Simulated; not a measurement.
# C4H6F2OS: results and run times by method

C4H6F2OS (SMILES O=CCCSC(F)F) has 14 atoms, and is taken here as neutral and with spin multiplicity 1. A run at the CCSD(T)/def2-SVP level (146 basis functions) needed 38 s, on 4 threads of an Arm Neoverse V2. Every run below took under a minute.

Neighbour distances include: C–S 1.80 to 1.81 Å, C–F 1.35 Å, C–O 1.20 Å, C–C 1.50 to 1.52 Å. Single points, run with an electronic-structure code. Hardware for each run: 4 threads of an Arm Neoverse V2.
- MP2 (def2-TZVPP, 343 functions; 12 frozen orbitals): 8.7 s; energy −827.96937 hartree, correlation energy −1.55927 hartree
- CCSD(T) (def2-SVP, 146 functions; 12 frozen orbitals): 38 s; energy −827.06846 hartree, correlation energy −1.31356 hartree

No cost ratio is given, since the runs differ in settings.

Another geometry was used too. Neighbour distances include: C–S 1.82 to 1.83 Å, C–F 1.35 Å, C–O 1.20 Å, C–C 1.50 to 1.52 Å. Single point, run with an electronic-structure code. Settings: def2-SVP (146 functions); no search from other starts. r²SCAN-D4 took 1.9 s on 4 threads of an Arm Neoverse V2. Result: energy −828.42894 hartree.

The CCSD(T)/def2-SVP run was launched with `dft run input.yaml --threads 4 --pin off --max-ram 7830MiB --events-out events.jsonl --progress --plain --runs-dir runs`.

Each time is the wall time of a single run on a host shared with other jobs, which makes it rough. The program was a development build of December 2026, and later builds may differ in speed. Unless noted, its times include a search for a lower state from other starts. The results hold for the settings shown, and need not be converged.
